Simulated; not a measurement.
# What PBE and PBE0 cost for CH3F3STi

CH3F3STi has 9 atoms, and is taken here with a charge of −1 and with spin multiplicity 2. A run at the PBE0-D4/def2-TZVPD level (278 basis functions) needed 6.0 s, on one NVIDIA H100 GPU and 2 threads of an AMD EPYC 7R13 (Zen 3). Every run below took under five minutes.

Neighbour distances: Ti–S 2.25 Å, Ti–F 1.73 to 1.74 Å, C–S 1.83 Å, C–H 1.10 Å. Single points, run with an electronic-structure code. Settings: unrestricted; no search from other starts.
- PBE-D4 (def2-TZVPD, 278 functions; started from an earlier run): 2.4 s on one NVIDIA H100 GPU and 2 threads of an AMD EPYC 7R13 (Zen 3); energy −1586.85452 hartree
- HF (def2-TZVPD, 278 functions; started from an earlier run): 2.0 s on one NVIDIA H100 GPU and 2 threads of an AMD EPYC 7R13 (Zen 3); energy −1584.33196 hartree
- PBE0-D4 (def2-TZVPD, 278 functions): 6.0 s on one NVIDIA H100 GPU and 2 threads of an AMD EPYC 7R13 (Zen 3); energy −1586.89721 hartree
- ωB97M-V (def2-mTZVPP, 166 functions; density fitting; also forces): 60 s on 2 threads of an AMD EPYC 7R13 (Zen 3); energy −1587.36235 hartree

No ratio to PBE-D4/def2-TZVPD is drawn for PBE0-D4/def2-TZVPD or ωB97M-V/def2-mTZVPP, since the runs differ in hardware or settings. The highest filled level lies above zero in at least one run, where the extra charge is then held only by the finite basis.

The PBE0-D4/def2-TZVPD run was launched with `dft run in.yaml --threads 2 --pin off --events-out ev --progress --plain --max-ram 20480MiB --backend cuda --devices 0, --max-vram 18GiB`.

Each time is the wall time of a single run on a host shared with other jobs, which makes it rough. Other jobs may have used the GPU too. The times of the program are those of a development build of December 2026. Results belong to these settings; their convergence is not shown here.
